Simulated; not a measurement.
# InSiH5Se: results and run times by method

InSiH5Se (SMILES [SiH3][InH][SeH]) has 8 atoms, and is taken here as neutral and with spin multiplicity 1. A run at the CCSD(T)/def2-TZVPP level (210 basis functions) took 56 s, on 4 threads of an Intel Xeon Platinum 8488C (Sapphire Rapids).

Neighbour distances include: In–Se 2.52 Å, In–Si 2.56 Å, In–H 1.72 Å, Se–H 1.47 Å. Single points, computed with an electronic-structure code. Settings: core potential. Each run used 4 threads of an Intel Xeon Platinum 8488C (Sapphire Rapids).

| Method | Basis | Energy (hartree) | Correlation energy (hartree) | HOMO–LUMO gap (eV) | Dipole (D) | Wall time | Notes |
| --- | --- | --- | --- | --- | --- | --- | --- |
| LDA | def2-TZVPP (210 functions) | −2879.27639 | – | 3.31 | – | 0.80 s |  |
| revPBE-D4 | def2-TZVPP (210 functions) | −2884.02810 | – | 3.44 | – | 1.2 s |  |
| B97M-V | def2-TZVPP (210 functions) | −2883.71288 | – | 3.67 | – | 4.6 s |  |
| r²SCAN-D4 | def2-TZVPP (210 functions) | −2884.25475 | – | 3.80 | 1.36 | 2.7 s | also forces |
| HSE06-D4 | def2-TZVPP (210 functions) | −2883.81214 | – | 4.36 | – | 2.2 s |  |
| PBE0-D4 | def2-TZVPP (210 functions) | −2883.81793 | – | 5.11 | – | 2.1 s |  |
| r²SCANh-D4 | def2-TZVPP (210 functions) | −2884.23676 | – | 4.43 | – | 2.8 s |  |
| B2PLYP | def2-TZVPP (210 functions) | −2883.50036 | – | – | – | 3.7 s | 18 frozen orbitals |
| MP2 | def2-QZVPP (391 functions) | −2882.19119 | −1.19474 | – | – | 12 s | 18 frozen orbitals |
| RPA@PBE | def2-TZVPP (210 functions) | −2881.99081 | −1.11060 | – | – | 3.2 s | 18 frozen orbitals |
| CCSD(T) | def2-TZVPP (210 functions) | −2881.68752 | −0.74860 | – | – | 56 s | 18 frozen orbitals |

With matching settings and hardware, B2PLYP/def2-TZVPP took about 2.9 times as long as revPBE-D4/def2-TZVPP, RPA@PBE/def2-TZVPP about 2.5 times and CCSD(T)/def2-TZVPP about 44 times. No ratio to revPBE-D4/def2-TZVPP is drawn for r²SCAN-D4/def2-TZVPP or MP2/def2-QZVPP, since the runs differ in settings.

The CCSD(T)/def2-TZVPP run was launched with `dft run in.yaml --threads 4 --pin off --events-out ev --progress --plain --max-ram 10444MiB`.

Times are wall-clock times, each measured once on a host shared with other jobs, which makes it rough. The program was a development build of December 2026, and later builds may differ in speed. Unless noted, its times include a search for a lower state from other starts. Results belong to these settings; their convergence is not shown here.
